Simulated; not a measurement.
# C3H5BN2S: results and run times by method

C3H5BN2S (SMILES Bc1[nH]ncc1S) has 12 atoms, and is taken here as neutral and with spin multiplicity 1. A run at the CCSD(T)/def2-SVP level (127 basis functions) finished in 22 s, on 2 threads of an Intel Xeon Platinum 8259CL (Cascade Lake). Every run below took under a minute.

Neighbour distances include: C–S 1.75 Å, N–N 1.31 Å, C–N 1.34 to 1.39 Å, C–C 1.41 to 1.42 Å. Single points, computed with an electronic-structure code. Each run used 2 threads of an Intel Xeon Platinum 8259CL (Cascade Lake).
- MP2 (def2-TZVPP, 298 functions; 11 frozen orbitals): 16 s; energy −648.84312 hartree, correlation energy −1.15741 hartree
- CCSD(T) (def2-SVP, 127 functions; 11 frozen orbitals): 22 s; energy −648.28740 hartree, correlation energy −1.02043 hartree

No cost ratio is given, since the runs differ in settings.

Another geometry was used too. Neighbour distances include: C–S 1.74 Å, N–N 1.32 Å, C–N 1.32 to 1.37 Å, C–C 1.40 to 1.41 Å. Single point, run with an electronic-structure code. Settings: def2-SVP (127 functions); no search from other starts. r²SCAN-D4 took 2.8 s on 2 threads of an Intel Xeon Platinum 8259CL (Cascade Lake). Result: energy −649.36000 hartree, HOMO–LUMO gap 2.90 eV.

The CCSD(T)/def2-SVP run was launched with `dft run input.yaml --threads 2 --pin off --max-ram 5220MiB --events-out events.jsonl --progress --plain --runs-dir runs`.

Times are wall-clock times, each measured once on a host shared with other jobs, which makes it rough. The program was a development build of December 2026, and later builds may differ in speed. Unless noted, its times include a search for a lower state from other starts. The results hold for the settings shown, and need not be converged.
